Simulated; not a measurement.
# How long does HSE06 take for Ga48HO72?

The system is a supercell of composition Ga48HO72 with a charge of −1 per cell. A relaxation of the atoms at the HSE06 level (121 atoms, 1×1×1 shifted k mesh) took 3.3 min, on one NVIDIA GB300 GPU and 8 threads of an Arm Neoverse V2. Every run below took under five minutes.

Starting cell: 121 atoms, edges of 12.277, 9.142 and 11.621 Å, angles of 90°, 103.7° and 90°, 10.47 Å³ per atom. Relaxation of the atoms, run with an electronic-structure code. Further output: populations and analysis of states. Settings: plane waves to 420 eV with PAW; a 1×1×1 shifted k mesh; no spin polarisation; symmetry off. HSE06 took 3.3 min on one NVIDIA GB300 GPU and 8 threads of an Arm Neoverse V2. Result: gap 0.97 eV.

At one k point in this cell, the results of HSE06 may be off.

Starting cell: 121 atoms, edges of 12.277, 9.142 and 11.621 Å, angles of 90°, 103.7° and 90°, 10.47 Å³ per atom. Its atoms' positions may differ from those above. Relaxation of the atoms, run with an electronic-structure code. Further output: populations. Settings: plane waves to 420 eV with PAW; a 1×1×1 shifted k mesh; no spin polarisation; symmetry off. PBEsol took 30 s on one NVIDIA GB300 GPU and 8 threads of an Arm Neoverse V2. Result: gap 0.82 eV.

The HSE06 run was launched with `dft run in.yaml --threads 8 --pin off --max-ram 118750MiB --runs-dir r --events-out ev --progress --plain --backend cuda --devices 0,`.

Each time is the wall time of a single run on a host shared with other jobs, which makes it rough. Other jobs may have used the GPU too. The program was a development build of December 2026, and later builds may differ in speed. Gaps lie between the cell's highest filled and lowest empty level on the k mesh. Results belong to these settings; their convergence is not shown here.
